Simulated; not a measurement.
Zr2 at 9 levels of theory: results, times and hardware

Zr2 has 2 atoms, and is taken here with a charge of +1 and with spin multiplicity 6, which need not be its ground state. A run at the RPA@PBE/def2-TZVPP level (112 basis functions) finished in 9.0 s, on one NVIDIA H100 GPU and 2 threads of an AMD EPYC 7R13 (Zen 3). Every run below took under five minutes.

Neighbour distances: Zr–Zr 2.39 Å. Single points, run with an electronic-structure code. Settings: unrestricted; core potential.

Method   Basis                       Energy (hartree)  Correlation energy (hartree)  Wall time  Hardware                                            Notes
PBE      def2-SVP (62 functions)     −93.68026         –                             38 s       1 thread, Arm Neoverse V2
B97M-V   def2-SVP (62 functions)     −93.66480         –                             3.4 min    1 thread, Arm Neoverse V2
r²SCAN   def2-SVP (62 functions)     −93.69206         –                             3.2 min    1 thread, Arm Neoverse V2                           also forces
HF       def2-SVP (62 functions)     −92.67012         –                             6.0 s      1 thread, Arm Neoverse V2
B3LYP    def2-SVP (62 functions)     −93.66436         –                             44 s       1 thread, Arm Neoverse V2
BHLYP    def2-SVP (62 functions)     −93.45012         –                             20 s       1 thread, Arm Neoverse V2
ωB97M-V  def2-SVP (62 functions)     −93.45416         –                             59 s       1 thread, Arm Neoverse V2                           also forces
B2PLYP   def2-SVP (62 functions)     −93.31191         –                             24 s       1 thread, Arm Neoverse V2                           8 frozen orbitals
RPA@PBE  def2-SVP (62 functions)     −92.89774         −0.31111                      33 s       1 thread, Arm Neoverse V2                           8 frozen orbitals
RPA@PBE  def2-TZVPP (112 functions)  −92.96916         −0.35042                      9.0 s      1 × NVIDIA H100 + 2 threads, AMD EPYC 7R13 (Zen 3)  8 frozen orbitals

No ratio to PBE/def2-SVP is drawn for the higher levels, because of different hardware or settings or searches for a lower state. ⟨S²⟩ of the unrestricted determinant reaches 9.13, against 8.75 for a pure spin state.

The RPA@PBE/def2-TZVPP run was launched with:
    dft run in.yaml --threads 2 --pin off --events-out ev --progress --plain --max-ram 16896MiB --backend cuda --devices 0, --max-vram 18GiB

Each time is the wall time of a single run on a host shared with other jobs, which makes it rough. Other jobs may have used the GPU too. The program was a development build of December 2026, and later builds may differ in speed. Unless noted, its times include a search for a lower state from other starts. Results belong to these settings; their convergence is not shown here.
